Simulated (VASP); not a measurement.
NaBa7F16 at 2 levels of theory: results, times and hardware

The system is a supercell of composition NaBa7F16. A run at the r²SCAN level (24 atoms, 3×3×3 k mesh) finished in 4.6 min in VASP, on one NVIDIA H100 GPU and 4 MPI ranks on an AMD EPYC 7R13 (Zen 3).

Cell: 24 atoms, edges of 8.805 Å, angles of 60°, 20.11 Å³ per atom. Single points with forces, stress and populations, computed with VASP 6.6.1. Settings: a 3×3×3 k mesh; spin-polarised.

Method  Basis                          Gap (eV)  Pressure (GPa)  Largest force (eV/Å)  Net moment (μB)  Wall time  Hardware                                              Notes
PBE     PAW (Ba_sv, F, Na_pv), 520 eV  none      0.6             0.050                 1.00             24 min     1 MPI rank, Intel Xeon 6975P-C (Granite Rapids)
r²SCAN  PAW (Ba_sv, F, Na_pv), 580 eV  none      −1.0            0.044                 1.00             4.6 min    1 × NVIDIA H100 + 4 MPI ranks, AMD EPYC 7R13 (Zen 3)  also field gradients

No cost ratio is given, since the runs differ in hardware and settings. The time of r²SCAN includes a first step with PBE, which took 94 s.

Each step of the r²SCAN run was launched with:
    mpirun -np 4 vasp_std > vasp.out

Times are wall-clock times, each measured once on a host shared with other jobs, which makes it rough. Other jobs may have used the GPU too. Results belong to these settings; their convergence is not shown here.
